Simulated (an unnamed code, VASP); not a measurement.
# What HSE06 cost for CuSi64

The system is a supercell of composition CuSi64 with a charge of −1 per cell. A run at the HSE06 level (65 atoms, 1×1×1 shifted k mesh) needed 4.2 min in the unnamed code, on 7 threads of an Arm Neoverse V2.

Cell: 65 atoms, edges of 10.866 Å, angles of 90°, 19.74 Å³ per atom. Single point with forces, populations and analysis of states, run with the unnamed code. Settings: plane waves to 420 eV with PAW; a 1×1×1 shifted k mesh; no spin polarisation; symmetry off. HSE06 took 4.2 min on 7 threads of an Arm Neoverse V2. Result: largest force 0.106 eV/Å.

At one k point in this cell, the results of HSE06 may be off.

The cell is the same as above. Single point with forces and stress, computed with VASP 6.6.1. Settings: plane waves to 400 eV with PAW (Cu, Si); a 1×1×1 shifted k mesh; no spin polarisation; symmetry off; PBEsol. Result: largest force 0.048 eV/Å.

The HSE06 run was launched with `dft run in.yaml --threads 7 --pin off --max-ram 13300MiB --runs-dir r --events-out ev --progress --plain`.

Each time is the wall time of a single run on a host shared with other jobs, which makes it rough. The times of the unnamed code are those of a development build of December 2026. Results belong to these settings; their convergence is not shown here.
